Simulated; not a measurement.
# The cost of calculations on C5H3Cl2N

C5H3Cl2N (SMILES N#CC1=C(Cl)C(Cl)C1) has 11 atoms, and is taken here as neutral and with spin multiplicity 1. A run at the CCSD(T)/def2-SVP level (135 basis functions) finished in 16 s, on 4 threads of an Arm Neoverse V2. Every run below took under a minute.

Neighbour distances: C–Cl 1.70 to 1.80 Å, C–N 1.16 Å, C–C 1.35 to 1.57 Å, C–H 1.10 Å. Single points, computed with an electronic-structure code. Each run used 4 threads of an Arm Neoverse V2.

| Method | Basis | Energy (hartree) | Correlation energy (hartree) | Wall time | Notes |
| --- | --- | --- | --- | --- | --- |
| MP2 | def2-TZVPP (312 functions) | −1165.92971 | −1.34994 | 6.9 s | 16 frozen orbitals |
| CCSD(T) | def2-SVP (135 functions) | −1165.14899 | −1.16470 | 16 s | 16 frozen orbitals |

No cost ratio is given, since the runs differ in settings.

Another geometry was used too. Neighbour distances: C–Cl 1.69 to 1.78 Å, C–N 1.15 Å, C–C 1.35 to 1.55 Å, C–H 1.09 Å. Single point, run with an electronic-structure code. Settings: def2-SVP (135 functions); no search from other starts. r²SCAN-D4 took 1.6 s on 4 threads of an Arm Neoverse V2. Result: energy −1166.74814 hartree.

The CCSD(T)/def2-SVP run was launched with `dft run input.yaml --threads 4 --pin off --max-ram 7830MiB --events-out events.jsonl --progress --plain --runs-dir runs`.

Each time is the wall time of a single run on a shared host, where other jobs can slow it. The program was a development build of December 2026, and later builds may differ in speed. Unless noted, its times include a search for a lower state from other starts. Results belong to these settings; their convergence is not shown here.
